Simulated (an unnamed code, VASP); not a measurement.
# What r²SCAN cost for Pt2SiN4

The system is a crystal of composition Pt2SiN4. A relaxation of cell and atoms at the r²SCAN+rVV10 level (7 atoms, 4×8×6 k mesh) took 58 min in VASP, with 1 MPI rank on an Intel Xeon (Emerald Rapids).

Starting cell: 7 atoms, space group P2/m, edges of 5.945, 3.096 and 5.000 Å, angles of 90°, 78.7° and 90°, 12.89 Å³ per atom. Relaxation of cell and atoms, computed with VASP 6.6.1. Settings: plane waves to 660 eV with PAW (N, Pt, Si); a 4×8×6 k mesh; no spin polarisation. r²SCAN+rVV10 took 58 min with 1 MPI rank on an Intel Xeon (Emerald Rapids). Result: relaxed volume 12.94 Å³/atom, no gap.

The time of r²SCAN+rVV10 includes a first relaxation with PBE, which took 18 min.

Starting cell: 7 atoms, space group P2/m, edges of 4.990, 2.918 and 5.102 Å, angles of 90°, 108° and 90°, 10.09 Å³ per atom. Relaxation of cell and atoms, run with the unnamed code. Further output: fields on a grid. Settings: plane waves to 420 eV with PAW; a 4×8×4 k mesh; no spin polarisation; PBEsol. Result: relaxed volume 12.89 Å³/atom, no gap.

Each step of the r²SCAN+rVV10 run was launched with `mpirun -np 1 vasp_std > vasp.out`.

Times are wall-clock times, each measured once on a shared host, where other jobs can slow it. Results belong to these settings; their convergence is not shown here.
